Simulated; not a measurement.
The cost of calculations on WCl2

WCl2 has 3 atoms, and is taken here as neutral and with spin multiplicity 1. A run at the CCSDT(Q)/def2-SVP level (68 basis functions) finished in 2.9 min, on 1 thread of an Arm Neoverse V1. Every run below took under five minutes.

Neighbour distances: W–Cl 2.21 Å. Single points, computed with an electronic-structure code. Settings: core potential.

Method          Basis                       Energy (hartree)  Correlation energy (hartree)  Wall time  Hardware                                            Notes
PBE             def2-SVP (68 functions)     −986.85446        –                             43 s       1 thread, Arm Neoverse V1                           unrestricted
B97M-V          def2-SVP (68 functions)     −986.95391        –                             3.4 min    1 thread, Arm Neoverse V1                           unrestricted
r²SCAN          def2-SVP (68 functions)     −987.17504        –                             3.5 min    1 thread, Arm Neoverse V1                           unrestricted; also forces
HF              def2-SVP (68 functions)     −985.13190        –                             15 s       1 thread, Arm Neoverse V1                           unrestricted
B3LYP           def2-SVP (68 functions)     −987.24891        –                             21 s       1 thread, Arm Neoverse V1                           unrestricted
BHLYP           def2-SVP (68 functions)     −987.07133        –                             26 s       1 thread, Arm Neoverse V1                           unrestricted
ωB97M-V         def2-SVP (68 functions)     −987.06131        –                             1.7 min    1 thread, Arm Neoverse V1                           unrestricted; also forces
B2PLYP          def2-SVP (68 functions)     −986.69487        –                             31 s       1 thread, Arm Neoverse V1                           14 frozen orbitals; unrestricted
MP2             def2-SVP (68 functions)     −985.63587        −0.53182                      1.4 s      1 thread, Arm Neoverse V1                           no frozen orbitals
RPA@PBE         def2-SVP (68 functions)     −985.72700        −0.64776                      68 s       1 thread, Arm Neoverse V1                           14 frozen orbitals; unrestricted
SC-NEVPT2(8,8)  def2-SVP (68 functions)     −985.48097        –                             24 s       1 thread, Arm Neoverse V1                           frozen core
CCSD(T)         def2-SVP (68 functions)     −985.53726        −0.43321                      13 s       1 thread, Arm Neoverse V1                           14 frozen orbitals; also forces
CCSD(T)         def2-TZVPP (140 functions)  −986.03831        −0.59895                      7.5 s      1 × NVIDIA H100 + 2 threads, AMD EPYC 7R13 (Zen 3)  14 frozen orbitals; also forces
CCSDT(Q)        def2-SVP (68 functions)     −985.54225        −0.43820                      2.9 min    1 thread, Arm Neoverse V1                           14 frozen orbitals

On like hardware and at like settings, SC-NEVPT2(8,8)/def2-SVP took about 16 times as long as MP2/def2-SVP, and CCSDT(Q)/def2-SVP about 120 times. No ratio to MP2/def2-SVP is drawn for RPA@PBE/def2-SVP, CCSD(T)/def2-SVP or CCSD(T)/def2-TZVPP, since the runs differ in hardware or settings. ⟨S²⟩ of the unrestricted determinant reaches 1.15, against 0.00 for a pure spin state. CCSDT(Q)/def2-SVP lies 4.99 millihartree below CCSD(T)/def2-SVP.

The CCSDT(Q)/def2-SVP run was launched with:
    dft run in.yaml --threads 1 --pin off --events-out ev --progress --plain --max-ram 2393MiB

Each time is the wall time of a single run on a host shared with other jobs, which makes it rough. Other jobs may have used the GPU too. The times of the program are those of a development build of December 2026. Unless noted, its times include a search for a lower state from other starts. The results hold for the settings shown, and need not be converged.
